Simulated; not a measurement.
# CH7BrSi at 2 levels of theory: results, times and hardware

CH7BrSi has 10 atoms, and is taken here as neutral and with spin multiplicity 1. A geometry optimisation at the B3LYP-D4/def2-SVP level (99 basis functions) finished in 31 s, on 2 threads of an AMD EPYC 9R45 (Zen 5).

Neighbour distances at the start: Si–C 1.88 Å, Br–H 1.50 Å, Si–H 1.49 to 1.50 Å, C–H 1.10 Å. No bond of normal length joins CH6Si and HBr, which come within 1.90 Å. Geometry optimisation, run with an electronic-structure code. Settings: def2-SVP (99 functions). B3LYP-D4 took 31 s on 2 threads of an AMD EPYC 9R45 (Zen 5). Result: energy −2905.59200 hartree, dipole 0.92 D.

Neighbour distances at the start: Si–C 1.88 Å, Br–H 1.51 Å, Si–H 1.50 to 1.51 Å, C–H 1.11 Å. No bond of normal length joins CH6Si and HBr, which come within 1.83 Å. Geometry optimisation, computed with an electronic-structure code. Settings: def2-SVP (99 functions). PBE took 56 s on 2 threads of an AMD EPYC 7R43 (Zen 3). Result: energy −2904.91446 hartree, dipole 1.32 D.

The B3LYP-D4 run was launched with `dft run input.yaml --threads 2 --pin off --max-ram 3072MiB --backend cpu --events-out ev --progress --plain --runs-dir out`.

Times are wall-clock times, each measured once on a shared host, where other jobs can slow it. The program was a development build of December 2026, and later builds may differ in speed. Unless noted, its times include a search for a lower state from other starts. Results belong to these settings; their convergence is not shown here.
